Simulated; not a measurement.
# C12H28O4Ti: results and run times by method

C12H28O4Ti has 45 atoms, and is taken here as neutral and with spin multiplicity 1. A run at the CCSD(T)/def2-SVP level (374 basis functions) needed 45 s, on one NVIDIA H100 GPU and 11 threads of an AMD EPYC 7R13 (Zen 3).

Neighbour distances: Ti–O 1.78 to 1.79 Å, C–O 1.40 Å, C–C 1.52 Å, C–H 1.10 to 1.11 Å. Single points, run with an electronic-structure code. Each run used one NVIDIA H100 GPU and 11 threads of an AMD EPYC 7R13 (Zen 3).

| Method | Basis | Energy (hartree) | Dipole (D) | Wall time | Notes |
| --- | --- | --- | --- | --- | --- |
| LDA | def2-TZVPP | −1616.41615 | 1.14 | 6.4 s | also forces |
| PBE-D4 | def2-TZVPP | −1623.89417 | 1.09 | 6.2 s | also forces |
| B97M-V | def2-TZVPP | −1624.77516 | 1.07 | 9.9 s | also forces |
| r²SCAN-D4 | def2-TZVPP | −1624.60594 | 1.11 | 8.3 s | also forces |
| B3LYP-D4 | def2-TZVPP | −1625.16117 | 1.12 | 7.7 s | also forces |
| PBE0-D4 | def2-TZVPP | −1623.97124 | 1.11 | 8.6 s | also forces |
| ωB97M-V | def2-TZVPP | −1624.62409 | 1.11 | 10 s | also forces |
| B2PLYP | def2-TZVPP | −1624.23664 | – | 9.7 s |  |
| MP2 | def2-TZVPP | −1622.59251 | – | 6.9 s |  |
| CCSD(T) | def2-SVP (374 functions) | −1621.16941 | – | 45 s |  |

No ratio to PBE-D4/def2-TZVPP is drawn for the higher levels, because of different settings or a GPU on a shared host.

Each time is the wall time of a single run on a host shared with other jobs, which makes it rough. Other jobs may have used the GPU too. The times of the program are those of a development build of December 2026. Unless noted, its times include a search for a lower state from other starts. Results belong to these settings; their convergence is not shown here.
